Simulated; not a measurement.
# How long does B3LYP take for AlSiNH7OCl?

AlSiNH7OCl has 12 atoms, and is taken here as neutral and with spin multiplicity 1. A geometry optimisation at the B3LYP-D4/def2-SVP level (117 basis functions) needed 47 s, on 4 threads of an Arm Neoverse V2.

Neighbour distances at the start include: Al–Cl 2.20 Å, Si–O 1.66 Å, Al–O 1.70 Å, Si–H 1.49 to 1.50 Å. No bond of normal length joins AlSiH4OCl and NH3, which come within 2.58 Å. Geometry optimisation, computed with an electronic-structure code. Settings: def2-SVP (117 functions). B3LYP-D4 took 47 s on 4 threads of an Arm Neoverse V2. Result: energy −1126.17372 hartree, dipole 5.85 D.

Neighbour distances at the start include: Al–Cl 2.20 Å, Si–O 1.66 Å, Al–O 1.71 Å, Si–H 1.51 Å. No bond of normal length joins AlSiH4OCl and NH3, which come within 2.58 Å. Geometry optimisation, computed with an electronic-structure code. Settings: def2-SVP (117 functions). PBE-D4 took 22 s on 4 threads of an Arm Neoverse V2. Result: energy −1125.46125 hartree, dipole 5.77 D.

The B3LYP-D4 run was launched with `dft run input.yaml --threads 4 --pin off --max-ram 5120MiB --backend cpu --events-out ev --progress --plain --runs-dir out`.

Each time is the wall time of a single run on a shared host, where other jobs can slow it. The times of the program are those of a development build of December 2026. Unless noted, its times include a search for a lower state from other starts. The results hold for the settings shown, and need not be converged.
